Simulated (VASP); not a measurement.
Timings for NaRhZn2: PBE and PBE0

The system is a crystal of composition NaRhZn2. A run at the PBE0 level (4 atoms, 5×5×5 k mesh) finished in 59 min in VASP, with 4 MPI ranks on an AMD EPYC 7R13 (Zen 3).

Cell: 4 atoms, space group R-3m, edges of 3.417, 3.417 and 6.042 Å, angles of 106.4°, 90° and 120°, 14.44 Å³ per atom. Single points with forces and stress, run with VASP 6.6.1. Settings: no spin polarisation.

Method  Basis                           k mesh  Gap (eV)  Pressure (GPa)  Largest force (eV/Å)  Wall time  Hardware                                                 Notes
PBE     PAW (Na_pv, Rh_pv, Zn), 500 eV  6×6×6   none      38.0            1.788                 48 s       1 MPI rank, Intel Xeon Platinum 8481C (Sapphire Rapids)  also fields on a grid
PBE0    PAW (Na_pv, Rh_pv, Zn), 400 eV  5×5×5   0.86      34.2            1.605                 59 min     4 MPI ranks, AMD EPYC 7R13 (Zen 3)

No ratio is drawn from the two times, since the runs differ in hardware and settings. The forces show that the atoms are well away from equilibrium. The time of PBE0 includes a first step with PBE, which took 7.3 s.

Each step of the PBE0 run was launched with:
    mpirun -np 4 vasp_std > vasp.out

Times are wall-clock times, each measured once on a shared host, where other jobs can slow it. Gaps are read on the k mesh, which can miss the band edges. Results belong to these settings; their convergence is not shown here.
